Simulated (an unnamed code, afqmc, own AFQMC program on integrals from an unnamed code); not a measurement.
What PBE cost for GeNH2

GeNH2 has 4 atoms, and is taken here as neutral and with spin multiplicity 4, which need not be its ground state.

Neighbour distances: Ge–N 2.32 Å, N–H 1.02 Å. The geometry need not be a minimum. Single points, computed with the unnamed code. Settings: unrestricted.

Method     Basis                       Energy (hartree)  Correlation energy (hartree)  Wall time  Hardware                                                Notes
PBE        cc-pVDZ (51 functions)      −2132.40489       –                             4.7 s      1 thread, Arm Neoverse V1
r²SCAN     cc-pVDZ (51 functions)      −2132.75012       –                             7.5 s      1 thread, Intel Xeon at 2.5 GHz (Skylake/Cascade Lake)
HF         cc-pVDZ (51 functions)      −2130.87431       –                             0.90 s     1 thread, Arm Neoverse V1
B3LYP      cc-pVDZ (51 functions)      −2132.83893       –                             2.1 s      1 thread, Arm Neoverse V1
CAM-B3LYP  cc-pVDZ (51 functions)      −2132.88398       –                             2.3 s      1 thread, Arm Neoverse V1
ωB97M-V    cc-pVDZ (51 functions)      −2132.65081       –                             14 s       1 thread, Intel Xeon at 2.5 GHz (Skylake/Cascade Lake)
PBE-QIDH   cc-pVDZ (51 functions)      −2132.05679       –                             2.1 s      1 thread, Arm Neoverse V1                               15 frozen orbitals
MP2        6-31G (42 functions)        −2130.65370       −0.10738                      2.6 s      1 thread, Intel Xeon Platinum 8259CL (Cascade Lake)     15 frozen orbitals
RPA@PBE    cc-pVDZ (51 functions)      −2131.20632       −0.35408                      7.0 s      1 thread, Arm Neoverse V1                               15 frozen orbitals
CCSD(T)    cc-pVDZ (51 functions)      −2131.11802       −0.24371                      4.5 s      1 thread, Arm Neoverse V1                               10 frozen orbitals
CCSD(T)    def2-QZVPP (206 functions)  −2131.26292       −0.29562                      9.5 s      1 × NVIDIA H100 + 1 thread, AMD EPYC 7R13 (Zen 3)       15 frozen orbitals
CCSDT(Q)   cc-pVDZ (51 functions)      −2131.10230       −0.22799                      18 s       1 thread, Arm Neoverse V1                               15 frozen orbitals

No ratio to PBE/cc-pVDZ is drawn for the higher levels, because of different hardware or settings or searches for a lower state.

The geometry is the same as above. Single points, run with afqmc (an in-house AFQMC program). Settings: unrestricted; 11 correlated electrons; integrals made beforehand.

Method    Basis                    Energy (hartree)  Hardware                                                Notes
AFQMC/HF  cc-pVDZ (51 functions)   −2131.10193       1 thread, Intel Xeon at 2.5 GHz (Skylake/Cascade Lake)  phaseless, with the HF trial state; statistical error 1.56 millihartree
AFQMC/HF  cc-pVTZ (101 functions)  −2131.24006       1 × NVIDIA H100 + 2 threads, AMD EPYC 7R13 (Zen 3)      phaseless, with the HF trial state; statistical error 0.91 millihartree

Another geometry was used too. Neighbour distances: Ge–N 2.33 Å, N–H 1.03 to 1.10 Å. The geometry need not be a minimum. Single points, computed with the unnamed code. Hardware for each run: 1 thread of an Intel Xeon Platinum 8259CL (Cascade Lake).

Method                Basis                   Energy (hartree)  Wall time  Notes
PBE                   cc-pVDZ (51 functions)  −2132.40343       2.0 s      unrestricted
FIC-NEVPT4(SD)(11,7)  STO-3G (25 functions)   −2106.54864       0.69 s     frozen core; restricted open-shell; no search from other starts

No ratio is drawn from the two times, since the runs differ in settings.

The AFQMC/HF/cc-pVTZ run was launched with:
    afqmc ham --method phaseless --trial hf --walkers 600 --populations 10 --least-time 40 --time-step 0.005 --steps-per-block 20 --equilibration-blocks 112 --max-blocks 4000 --target-error 0.001 --factor-cut 1e-05 --start spin_pure --seed 1880 --taylor-order 6

Each time is the wall time of a single run on a host shared with other jobs, which makes it rough. Other jobs may have used the GPU too. The times of the unnamed code are those of a development build of December 2026. Unless noted, its times include a search for a lower state from other starts. Results belong to these settings; their convergence is not shown here.
